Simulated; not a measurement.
# C2H5Al2: results and run times by method

C2H5Al2 has 9 atoms, and is taken here as neutral and with spin multiplicity 2. A run at the r²SCAN-D4/def2-SVP level (89 basis functions) needed 3.3 s, on 2 threads of an Arm Neoverse V2. Every run below took under ten seconds.

Neighbour distances include: Al–Al 2.60 Å, Al–C 2.04 to 2.07 Å, C–C 1.32 Å, Al–H 1.56 to 1.68 Å. Single points, run with an electronic-structure code. Settings: unrestricted. Hardware for each run: 2 threads of an Arm Neoverse V2.
- r²SCAN-D4 (def2-SVP, 89 functions; no search from other starts): 3.3 s; energy −563.66712 hartree
- HF (STO-3G, 33 functions): 0.22 s; energy −555.60518 hartree

No ratio is drawn from the two times, since the runs differ in settings. ⟨S²⟩ of the unrestricted determinant reaches 1.12, against 0.75 for a pure spin state.

The r²SCAN-D4/def2-SVP run was launched with `dft run input.yaml --threads 2 --pin off --max-ram 4350MiB --events-out events.jsonl --progress --plain --runs-dir runs`.

Times are wall-clock times, each measured once on a host shared with other jobs, which makes it rough. The times of the program are those of a development build of December 2026. Unless noted, its times include a search for a lower state from other starts. Results belong to these settings; their convergence is not shown here.
